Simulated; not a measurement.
# CH2Si2: results and run times by method

CH2Si2 has 5 atoms, and is taken here with a charge of −1 and with spin multiplicity 2. A run at the r²SCAN-D4/def2-SVPD level (84 basis functions) needed 4.2 s, on 1 thread of an Arm Neoverse V2.

Neighbour distances: Si–Si 2.21 Å, Si–C 1.70 Å, Si–H 1.52 Å. No bond of normal length joins CHSi2 and H, which come within 1.84 Å. Single points, run with an electronic-structure code. Settings: unrestricted. Each run used 1 thread of an Arm Neoverse V2.

| Method | Basis | Energy (hartree) | Wall time | Notes |
| --- | --- | --- | --- | --- |
| r²SCAN-D4 | def2-SVPD (84 functions) | −617.82602 | 4.2 s | no search from other starts |
| HF | STO-3G (25 functions) | −609.31682 | 0.46 s |  |

No ratio is drawn from the two times, since the runs differ in settings. ⟨S²⟩ of the unrestricted determinant reaches 2.22, against 0.75 for a pure spin state.

The r²SCAN-D4/def2-SVPD run was launched with `dft run input.yaml --threads 1 --pin off --max-ram 2610MiB --events-out events.jsonl --progress --plain --runs-dir runs`.

Times are wall-clock times, each measured once on a shared host, where other jobs can slow it. The times of the program are those of a development build of December 2026. Unless noted, its times include a search for a lower state from other starts. Results belong to these settings; their convergence is not shown here.
